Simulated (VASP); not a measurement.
# What PBEsol and r²SCAN cost for CeRhSi

The system is a crystal of composition CeRhSi. A run at the r²SCAN level (6 atoms, 6×6×4 k mesh) needed 17 min in VASP, with 1 MPI rank on an Intel Xeon.

Cell: 6 atoms, space group P4/nmm, edges of 4.069, 4.069 and 6.950 Å, angles of 90°, 19.18 Å³ per atom. Single point with forces, stress and fields on a grid, run with VASP 6.6.1. Settings: plane waves to 800 eV with PAW (Ce, Rh_pv, Si); a 6×6×4 k mesh; no spin polarisation. r²SCAN took 17 min with 1 MPI rank on an Intel Xeon. Result: no gap, pressure 1.0 GPa, largest force 0.014 eV/Å.

The time of r²SCAN includes a first step with PBE, which took 3.4 min.

Another cell: 6 atoms, space group P4/nmm, edges of 4.111, 4.111 and 6.862 Å, angles of 90°, 19.33 Å³ per atom. Single point with forces and stress, run with VASP 6.6.1. Settings: plane waves to 500 eV with PAW (Ce, Rh_pv, Si); a 5×5×3 shifted k mesh; no spin polarisation. PBEsol took 1.7 min with 1 MPI rank on an Intel Xeon Platinum 8375C (Ice Lake). Result: no gap, pressure 4.0 GPa, largest force 1.759 eV/Å.

The forces show that the atoms are well away from equilibrium.

Each step of the r²SCAN run was launched with `mpirun -np 1 vasp_std > vasp.out`.

Each time is the wall time of a single run on a host shared with other jobs, which makes it rough. Results belong to these settings; their convergence is not shown here.
